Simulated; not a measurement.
Timings for GaSi2H7O: BLYP, CCSD(T) and more

GaSi2H7O (SMILES O[SiH]([SiH3])[GaH2]) has 11 atoms, and is taken here as neutral and with spin multiplicity 1. A run at the CCSD(T)/def2-TZVPP level (261 basis functions) finished in 3.2 min, on 4 threads of an Arm Neoverse V2.

Neighbour distances include: Ga–Si 2.42 Å, Si–Si 2.34 Å, Si–O 1.66 Å, Ga–H 1.57 to 1.58 Å. Single points, run with an electronic-structure code. Each run used 4 threads of an Arm Neoverse V2.

Method     Basis                       Energy (hartree)  Correlation energy (hartree)  HOMO–LUMO gap (eV)  Dipole (D)  Wall time  Notes
BLYP-D4    def2-TZVPP (261 functions)  −2583.40169       –                             3.08                –           2.3 s
revPBE-D4  def2-TZVPP (261 functions)  −2583.08021       –                             3.21                –           2.4 s
B97M-V     def2-TZVPP (261 functions)  −2582.80896       –                             3.48                –           11 s
r²SCAN-D4  def2-TZVPP (261 functions)  −2583.24280       –                             3.59                1.22        5.5 s      also forces
BHLYP-D4   def2-TZVPP (261 functions)  −2583.29272       –                             6.67                –           3.9 s
HSE06-D4   def2-TZVPP (261 functions)  −2582.75084       –                             4.21                –           4.1 s
PBE0-D4    def2-TZVPP (261 functions)  −2582.76922       –                             4.97                –           4.1 s
B2PLYP     def2-TZVPP (261 functions)  −2582.68022       –                             –                   –           6.5 s      20 frozen orbitals
MP2        def2-QZVPP (496 functions)  −2581.20181       −1.00921                      –                   –           27 s       20 frozen orbitals
RPA@PBE    def2-TZVPP (261 functions)  −2581.29781       −1.24481                      –                   –           5.5 s      20 frozen orbitals
CCSD(T)    def2-TZVPP (261 functions)  −2580.92860       −0.79843                      –                   –           3.2 min    20 frozen orbitals

With matching settings and hardware, B2PLYP/def2-TZVPP took about 2.8 times as long as BLYP-D4/def2-TZVPP, RPA@PBE/def2-TZVPP about 2.4 times and CCSD(T)/def2-TZVPP about 83 times. No ratio to BLYP-D4/def2-TZVPP is drawn for r²SCAN-D4/def2-TZVPP or MP2/def2-QZVPP, since the runs differ in settings.

The CCSD(T)/def2-TZVPP run was launched with:
    dft run in.yaml --threads 4 --pin off --events-out ev --progress --plain --max-ram 10444MiB

Times are wall-clock times, each measured once on a shared host, where other jobs can slow it. The program was a development build of December 2026, and later builds may differ in speed. Unless noted, its times include a search for a lower state from other starts. The results hold for the settings shown, and need not be converged.
